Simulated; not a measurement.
The cost of calculations on CH6FNOSi

CH6FNOSi (SMILES NC(O)(F)[SiH3]) has 11 atoms, and is taken here as neutral and with spin multiplicity 1. A run at the CCSD(T)/def2-TZVPP level (250 basis functions) took 2.1 min, on 4 threads of an Arm Neoverse V2. Every run below took under five minutes.

Neighbour distances include: Si–C 1.92 Å, C–F 1.40 Å, C–O 1.40 Å, C–N 1.41 Å. Single points, computed with an electronic-structure code. Hardware for each run: 4 threads of an Arm Neoverse V2.

Method        Basis                       Energy (hartree)  Correlation energy (hartree)  HOMO–LUMO gap (eV)  Dipole (D)  Wall time  Notes
LDA           def2-TZVPP (250 functions)  −557.98835        –                             5.72                –           1.0 s
revPBE-D4     def2-TZVPP (250 functions)  −561.02056        –                             5.87                –           1.6 s
B97M-V        def2-TZVPP (250 functions)  −561.00042        –                             6.48                –           7.0 s
r²SCAN-D4     def2-TZVPP (250 functions)  −560.98956        –                             6.61                1.61        3.5 s      also forces
CAM-B3LYP-D4  def2-TZVPP (250 functions)  −561.06976        –                             10.50               –           2.5 s
HSE06-D4      def2-TZVPP (250 functions)  −560.72403        –                             7.38                –           2.4 s
PBE0-D4       def2-TZVPP (250 functions)  −560.74367        –                             8.16                –           2.1 s
B2PLYP        def2-TZVPP (250 functions)  −560.84271        –                             –                   –           3.9 s      9 frozen orbitals
MP2           def2-QZVPP (478 functions)  −560.26017        −1.07683                      –                   –           18 s       9 frozen orbitals
RPA@PBE       def2-TZVPP (250 functions)  −560.69336        −1.59858                      –                   –           4.3 s      9 frozen orbitals
CCSD(T)       def2-TZVPP (250 functions)  −560.23115        −1.06906                      –                   –           2.1 min    9 frozen orbitals

On like hardware and at like settings, B2PLYP/def2-TZVPP took about 3.9 times as long as LDA/def2-TZVPP, RPA@PBE/def2-TZVPP about 4.3 times and CCSD(T)/def2-TZVPP about 130 times. No ratio to LDA/def2-TZVPP is drawn for r²SCAN-D4/def2-TZVPP or MP2/def2-QZVPP, since the runs differ in settings.

The CCSD(T)/def2-TZVPP run was launched with:
    dft run in.yaml --threads 4 --pin off --events-out ev --progress --plain --max-ram 10444MiB

Each time is the wall time of a single run on a shared host, where other jobs can slow it. The times of the program are those of a development build of December 2026. Unless noted, its times include a search for a lower state from other starts. The results hold for the settings shown, and need not be converged.
